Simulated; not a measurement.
# CH5ClGeOS: results and run times by method

CH5ClGeOS (SMILES C[O][GeH]([SH])[Cl]) has 10 atoms, and is taken here as neutral and with spin multiplicity 1. A run at the CCSD(T)/def2-TZVPP level (264 basis functions) needed 6.5 s, on one NVIDIA H100 GPU and 2 threads of an AMD EPYC 7R13 (Zen 3). Every run below took under a minute.

Neighbour distances include: Ge–Cl 2.15 Å, Ge–S 2.21 Å, Ge–O 1.76 Å, C–O 1.41 Å. Single points, computed with an electronic-structure code.

| Method | Basis | Energy (hartree) | Correlation energy (hartree) | HOMO–LUMO gap (eV) | Dipole (D) | Wall time | Hardware | Notes |
| --- | --- | --- | --- | --- | --- | --- | --- | --- |
| PBE-D4 | def2-TZVPP (264 functions) | −3051.09208 | – | 4.92 | 0.83 | 4.1 s | 2 threads, AMD EPYC 7R13 (Zen 3) | also forces |
| r²SCAN-D4 | def2-TZVPP (264 functions) | −3051.77139 | – | 5.47 | 0.86 | 7.5 s | 2 threads, AMD EPYC 7R13 (Zen 3) | also forces |
| B3LYP-D4 | def2-TZVPP (264 functions) | −3051.99072 | – | 6.62 | 0.86 | 9.5 s | 2 threads, AMD EPYC 7R13 (Zen 3) | also forces |
| PBE0-D4 | def2-TZVPP (264 functions) | −3051.22185 | – | 7.18 | – | 6.5 s | 2 threads, AMD EPYC 7R13 (Zen 3) |  |
| ωB97M-V | def2-TZVPP (264 functions) | −3051.68774 | – | 11.42 | 0.83 | 20 s | 2 threads, AMD EPYC 7R13 (Zen 3) | also forces |
| B2PLYP | def2-TZVPP (264 functions) | −3051.18382 | – | – | – | 11 s | 2 threads, AMD EPYC 7R13 (Zen 3) | 21 frozen orbitals |
| MP2 | def2-QZVPP (493 functions) | −3049.63559 | −1.35933 | – | – | 3.7 s | 1 × NVIDIA H100 + 2 threads, AMD EPYC 7R13 (Zen 3) | 21 frozen orbitals |
| CCSD(T) | def2-TZVPP (264 functions) | −3049.32495 | −1.12018 | – | – | 6.5 s | 1 × NVIDIA H100 + 2 threads, AMD EPYC 7R13 (Zen 3) | 21 frozen orbitals |

With matching settings and hardware, r²SCAN-D4/def2-TZVPP took about 1.8 times as long as PBE-D4/def2-TZVPP, and ωB97M-V/def2-TZVPP about 4.8 times. No ratio to PBE-D4/def2-TZVPP is drawn for some of the others, since the runs differ in hardware or settings.

Neighbour distances at the start include: Ge–Cl 2.11 Å, Ge–S 2.23 Å, Ge–O 1.76 Å, C–O 1.41 Å. Geometry optimisation, computed with an electronic-structure code. Settings: def2-TZVP (214 functions). PBE0-D4 took 30 s on one NVIDIA H100 GPU and 2 threads of an AMD EPYC 7R13 (Zen 3). Result: energy −3051.22014 hartree, dipole 1.69 D.

The CCSD(T)/def2-TZVPP run was launched with `dft run in.yaml --threads 2 --pin off --events-out ev --progress --plain --max-ram 22528MiB --backend cuda --devices 0, --max-vram 18GiB`.

Times are wall-clock times, each measured once on a shared host, where other jobs can slow it. Other jobs may have used the GPU too. The program was a development build of December 2026, and later builds may differ in speed. Unless noted, its times include a search for a lower state from other starts. The results hold for the settings shown, and need not be converged.
